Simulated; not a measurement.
# The cost of calculations on C4H4BFN2

C4H4BFN2 (SMILES Bc1cnc(F)cn1) has 12 atoms, and is taken here as neutral and with spin multiplicity 3, which need not be its ground state. A run at the PBE0/def2-SVPD level (195 basis functions) needed 12 s, on 2 threads of an Intel Xeon 6975P-C (Granite Rapids). Every run below took under a minute.

Neighbour distances include: C–F 1.32 Å, C–N 1.30 to 1.36 Å, C–C 1.40 to 1.41 Å, B–C 1.55 Å. Single point, computed with an electronic-structure code. Settings: def2-SVPD (195 functions); unrestricted. PBE0 took 12 s on 2 threads of an Intel Xeon 6975P-C (Granite Rapids). Result: energy −388.17838 hartree.

Another geometry was used too. Neighbour distances include: C–F 1.33 Å, C–N 1.31 to 1.35 Å, C–C 1.40 Å, B–C 1.56 Å. Single point, computed with an electronic-structure code. Settings: def2-SVP (132 functions); unrestricted; no search from other starts. r²SCAN-D4 took 3.3 s on 2 threads of an Intel Xeon 6975P-C (Granite Rapids). Result: energy −388.39145 hartree.

The PBE0/def2-SVPD run was launched with `dft run input.yaml --threads 2 --pin off --max-ram 5220MiB --events-out events.jsonl --progress --plain --runs-dir runs`.

Each time is the wall time of a single run on a shared host, where other jobs can slow it. The times of the program are those of a development build of December 2026. Unless noted, its times include a search for a lower state from other starts. The results hold for the settings shown, and need not be converged.
